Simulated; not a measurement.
# Na3TeF: results and run times by method

The system is a crystal of composition Na3TeF. A run at the r²SCAN level (10 atoms, 4×4×6 k mesh) needed 6.7 min, on 1 thread of an Intel Xeon Platinum 8259CL (Cascade Lake). Every run below took under ten minutes.

Cell: 10 atoms, space group Pm-3m, edges of 6.691, 6.691 and 4.732 Å, angles of 90°, 21.18 Å³ per atom. Single points, computed with an electronic-structure code. Settings: a 4×4×6 k mesh; no spin polarisation. Each run used 1 thread of an Intel Xeon Platinum 8259CL (Cascade Lake).

| Method | Basis | Gap (eV) | Pressure (GPa) | Wall time | Notes |
| --- | --- | --- | --- | --- | --- |
| PBE | PAW, 420 eV | 2.10 | – | 47 s | started from an earlier run; also analysis of states |
| r²SCAN | PAW, 500 eV | 2.83 | −1.2 | 6.7 min | also forces, stress, bands on a path, DOS, Bader charges, populations and fields on a grid |

No ratio is drawn from the two times, since the runs differ in settings.

The r²SCAN run was launched with `dft run input.yaml --threads 1 --pin off --max-ram 2560MiB --backend cpu --events-out ev --progress --plain --runs-dir out`.

Times are wall-clock times, each measured once on a host shared with other jobs, which makes it rough. The times of the program are those of a development build of December 2026. Gaps are read on the k mesh, which can miss the band edges. Results belong to these settings; their convergence is not shown here.
